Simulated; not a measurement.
Timings for NbAg3Te3: PBE and r²SCAN

The system is a crystal of composition NbAg3Te3. A run at the r²SCAN level (7 atoms, 10×6×4 k mesh) needed 1.9 min, on 1 thread of an AMD EPYC 7R43 (Zen 3). Every run below took under five minutes.

Cell: 7 atoms, space group Pmmm, edges of 3.354, 5.407 and 10.497 Å, angles of 90°, 27.19 Å³ per atom. Single points with forces and stress, run with an electronic-structure code. Settings: no spin polarisation. Each one ran with 1 thread of an AMD EPYC 7R43 (Zen 3).

Method  Basis        k mesh  Gap (eV)  Pressure (GPa)  Largest force (eV/Å)  Wall time
PBE     PAW, 420 eV  6×4×2   none      0.1             0.044                 17 s
r²SCAN  PAW, 500 eV  10×6×4  none      −0.9            0.058                 1.9 min

No ratio is drawn from the two times, since the runs differ in settings.

The r²SCAN run was launched with:
    dft run input.yaml --threads 1 --pin off --max-ram 2560MiB --backend cpu --events-out ev --progress --plain --runs-dir out

Times are wall-clock times, each measured once on a shared host, where other jobs can slow it. The times of the program are those of a development build of December 2026. Results belong to these settings; their convergence is not shown here.
